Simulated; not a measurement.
# How long does CCSD(T) take for SiNH2O?

SiNH2O (SMILES N[Si+]=O) has 5 atoms, and is taken here with a charge of +1 and with spin multiplicity 1. A run at the CCSD(T)/def2-TZVPP level (132 basis functions) needed 13 s, on 1 thread of an AMD EPYC 7R43 (Zen 3). Every run below took under a minute.

Neighbour distances at the start: Si–O 1.52 Å, Si–N 1.65 Å, N–H 1.03 Å. Geometry optimisations, computed with an electronic-structure code. Settings: def2-TZVP (111 functions).

| Method | Energy (hartree) | Wall time | Hardware |
| --- | --- | --- | --- |
| r²SCAN-D4 | −420.33238 | 19 s | 1 thread, Intel Xeon 6975P-C (Granite Rapids) |
| PBE0-D4 | −420.15636 | 13 s | 1 thread, Intel Xeon Platinum 8375C (Ice Lake) |

No ratio is drawn from the two times, since the runs differ in hardware.

Another geometry was used too. Neighbour distances: Si–O 1.53 Å, Si–N 1.65 Å, N–H 1.03 Å. Single point, run with an electronic-structure code. Settings: def2-TZVPP (132 functions). CCSD(T) (7 frozen orbitals) took 13 s on 1 thread of an AMD EPYC 7R43 (Zen 3). Result: energy −419.74842 hartree, correlation energy −0.57962 hartree.

The CCSD(T)/def2-TZVPP run was launched with `dft run input.yaml --threads 1 --pin off --max-ram 2610MiB --events-out events.jsonl --progress --plain --runs-dir runs`.

Times are wall-clock times, each measured once on a shared host, where other jobs can slow it. The program was a development build of December 2026, and later builds may differ in speed. Unless noted, its times include a search for a lower state from other starts. Results belong to these settings; their convergence is not shown here.
